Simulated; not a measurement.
# Timings for CFSTe: HF and r²SCAN

CFSTe (SMILES [F-].[S+]#C[Te-]) has 4 atoms, and is taken here with a charge of −1 and with spin multiplicity 1. A run at the r²SCAN-D4/def2-SVPD level (105 basis functions) finished in 13 s, on 1 thread of an Intel Xeon at 2.5 GHz (Skylake/Cascade Lake). Every run below took under a minute.

Neighbour distances: C–Te 1.93 Å, C–S 1.55 Å. No bond of normal length joins CSTe and F, which come within 2.17 Å. Single points, computed with an electronic-structure code. Hardware for each run: 1 thread of an Intel Xeon at 2.5 GHz (Skylake/Cascade Lake).
- r²SCAN-D4 (def2-SVPD, 105 functions; no search from other starts; core potential): 13 s; energy −803.98524 hartree
- HF (STO-3G, 46 functions): 4.2 s; energy −7075.42473 hartree

No cost ratio is given, since the runs differ in settings. A busy host probably lengthened the runs of r²SCAN-D4/def2-SVPD and HF/STO-3G.

The r²SCAN-D4/def2-SVPD run was launched with `dft run input.yaml --threads 1 --pin off --max-ram 2610MiB --events-out events.jsonl --progress --plain --runs-dir runs`.

Times are wall-clock times, each measured once on a shared host, where other jobs can slow it. The program was a development build of December 2026, and later builds may differ in speed. Unless noted, its times include a search for a lower state from other starts. The results hold for the settings shown, and need not be converged.
